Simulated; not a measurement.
# What HF and r²SCAN cost for CH6AlClSi

CH6AlClSi (SMILES [SiH3][CH]1[AlH2-][Cl+]1) has 10 atoms, and is taken here as neutral and with spin multiplicity 1. A run at the r²SCAN-D4/def2-SVP level (98 basis functions) needed 5.4 s, on 2 threads of an AMD EPYC (Zen 3). Every run below took under ten seconds.

Neighbour distances include: Al–Cl 2.20 Å, C–Cl 1.88 Å, Si–C 1.90 Å, Al–C 2.01 Å. Single points, computed with an electronic-structure code. Hardware for each run: 2 threads of an AMD EPYC (Zen 3).
- r²SCAN-D4 (def2-SVP, 98 functions; no search from other starts): 5.4 s; energy −1033.35540 hartree
- HF (STO-3G, 38 functions): 0.84 s; energy −1020.09744 hartree

No cost ratio is given, since the runs differ in settings.

The r²SCAN-D4/def2-SVP run was launched with `dft run input.yaml --threads 2 --pin off --max-ram 4350MiB --events-out events.jsonl --progress --plain --runs-dir runs`.

Times are wall-clock times, each measured once on a shared host, where other jobs can slow it. The times of the program are those of a development build of December 2026. Unless noted, its times include a search for a lower state from other starts. Results belong to these settings; their convergence is not shown here.
